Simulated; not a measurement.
# GaSiNH3 at 2 levels of theory: results, times and hardware

GaSiNH3 has 6 atoms, and is taken here as neutral and with spin multiplicity 2. A run at the r²SCAN-D4/def2-SVP level (79 basis functions) finished in 8.1 s, on 1 thread of an AMD EPYC (Zen 3).

Neighbour distances: Ga–N 1.89 Å, Si–N 1.60 Å, Ga–H 1.91 Å. No bond of normal length joins GaSiNH, H and H, which come within 0.81 Å. Single points, run with an electronic-structure code. Settings: unrestricted. Hardware for each run: 1 thread of an AMD EPYC (Zen 3).
- r²SCAN-D4 (def2-SVP, 79 functions; no search from other starts): 8.1 s; energy −2270.36117 hartree
- HF (STO-3G, 35 functions): 22 s; energy −2241.93434 hartree

No cost ratio is given, since the runs differ in settings. ⟨S²⟩ of the unrestricted determinant reaches 1.32, against 0.75 for a pure spin state.

The r²SCAN-D4/def2-SVP run was launched with `dft run input.yaml --threads 1 --pin off --max-ram 2610MiB --events-out events.jsonl --progress --plain --runs-dir runs`.

Times are wall-clock times, each measured once on a host shared with other jobs, which makes it rough. The program was a development build of December 2026, and later builds may differ in speed. Unless noted, its times include a search for a lower state from other starts. Results belong to these settings; their convergence is not shown here.
